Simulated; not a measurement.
# What PBE and CCSD(T) cost for SiNO

SiNO has 3 atoms, and is taken here with a charge of +1 and with spin multiplicity 3, which need not be its ground state. A run at the CCSD(T)/def2-QZVPP level (184 basis functions) needed 66 s, on 4 threads of an Arm Neoverse V2.

Neighbour distances: Si–O 1.51 Å, Si–N 1.64 Å. Single points, run with an electronic-structure code.

| Method | Basis | Energy (hartree) | Correlation energy (hartree) | Wall time | Hardware | Notes |
| --- | --- | --- | --- | --- | --- | --- |
| PBE | cc-pVDZ (46 functions) | −418.68065 | – | 1.1 s | 1 thread, AMD EPYC 9R45 (Zen 5) | unrestricted |
| revPBE | cc-pVDZ (46 functions) | −418.87347 | – | 1.1 s | 1 thread, AMD EPYC 9R45 (Zen 5) | unrestricted |
| B97M-V | cc-pVDZ (46 functions) | −418.85286 | – | 1.6 s | 1 thread, AMD EPYC 9R45 (Zen 5) | unrestricted |
| r²SCAN | cc-pVDZ (46 functions) | −418.86909 | – | 1.1 s | 1 thread, AMD EPYC 9R45 (Zen 5) | unrestricted; also forces |
| HF | cc-pVDZ (46 functions) | −417.78640 | – | 0.60 s | 1 thread, AMD EPYC 9R45 (Zen 5) | unrestricted |
| B3LYP | cc-pVDZ (46 functions) | −418.97069 | – | 0.63 s | 1 thread, AMD EPYC 9R45 (Zen 5) | unrestricted |
| PBE0 | cc-pVDZ (46 functions) | −418.68766 | – | 0.66 s | 1 thread, AMD EPYC 9R45 (Zen 5) | unrestricted; also forces |
| ωB97M-V | cc-pVDZ (46 functions) | −418.90633 | – | 2.3 s | 1 thread, AMD EPYC 9R45 (Zen 5) | unrestricted; also forces |
| B2PLYP | cc-pVDZ (46 functions) | −418.73158 | – | 1.3 s | 1 thread, AMD EPYC 9R45 (Zen 5) | 7 frozen orbitals; unrestricted |
| MP2 | 6-31G* (49 functions) | −418.13531 | −0.37257 | 1.2 s | 1 thread, AMD EPYC 9R45 (Zen 5) | 7 frozen orbitals; restricted open-shell |
| RPA@PBE | cc-pVDZ (46 functions) | −418.34998 | −0.62940 | 1.4 s | 1 thread, AMD EPYC 9R45 (Zen 5) | 7 frozen orbitals; unrestricted |
| CCSD(T) | def2-TZVPP (104 functions) | −418.34935 | −0.49133 | 27 s | 1 × NVIDIA H100 + 2 threads, AMD EPYC 7R13 (Zen 3) | 7 frozen orbitals; unrestricted |
| CCSD(T) | def2-QZVPP (184 functions) | −418.39600 | −0.52363 | 66 s | 4 threads, Arm Neoverse V2 | 7 frozen orbitals; unrestricted |
| CCSDT(Q) | cc-pVDZ (46 functions) | −418.19584 | −0.40944 | 25 s | 1 thread, AMD EPYC 9R45 (Zen 5) | 7 frozen orbitals; unrestricted |

No ratio to PBE/cc-pVDZ is drawn for the higher levels, because of different hardware or settings or searches for a lower state. The T1 diagnostic reaches 0.047, so coupled cluster is less dependable here than usual.

The CCSD(T)/def2-QZVPP run was launched with `dft run in.yaml --threads 4 --pin off --events-out ev --progress --plain --max-ram 9574MiB`.

Each time is the wall time of a single run on a host shared with other jobs, which makes it rough. Other jobs may have used the GPU too. The times of the program are those of a development build of December 2026. Unless noted, its times include a search for a lower state from other starts. The results hold for the settings shown, and need not be converged.
